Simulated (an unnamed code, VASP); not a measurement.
# What r²SCAN cost for TiPtF6

The system is a crystal of composition TiPtF6. A relaxation of cell and atoms at the r²SCAN+rVV10 level (8 atoms, 6×6×6 k mesh) finished in 29 min in VASP, with 1 MPI rank on an AMD EPYC (Zen 5).

Starting cell: 8 atoms, space group R-3m, edges of 4.436 Å, angles of 91.8°, 10.90 Å³ per atom. Relaxation of cell and atoms, computed with VASP 6.6.1. Settings: plane waves to 600 eV with PAW (F, Pt, Ti_sv); a 6×6×6 k mesh; no spin polarisation. r²SCAN+rVV10 took 29 min with 1 MPI rank on an AMD EPYC (Zen 5). Result: relaxed volume 10.83 Å³/atom, no gap.

The time of r²SCAN+rVV10 includes a first step with PBE, which took 97 s.

Starting cell: 8 atoms, space group R-3m, edges of 4.537 Å, angles of 98.3°, 11.27 Å³ per atom. Relaxation of cell and atoms, computed with the unnamed code. Settings: plane waves to 420 eV with PAW; a 6×6×6 k mesh; no spin polarisation; PBEsol. Result: relaxed volume 10.90 Å³/atom, no gap.

Each step of the r²SCAN+rVV10 run was launched with `mpirun -np 1 vasp_std > vasp.out`.

Each time is the wall time of a single run on a host shared with other jobs, which makes it rough. The unnamed code was a development build of December 2026. Results belong to these settings; their convergence is not shown here.
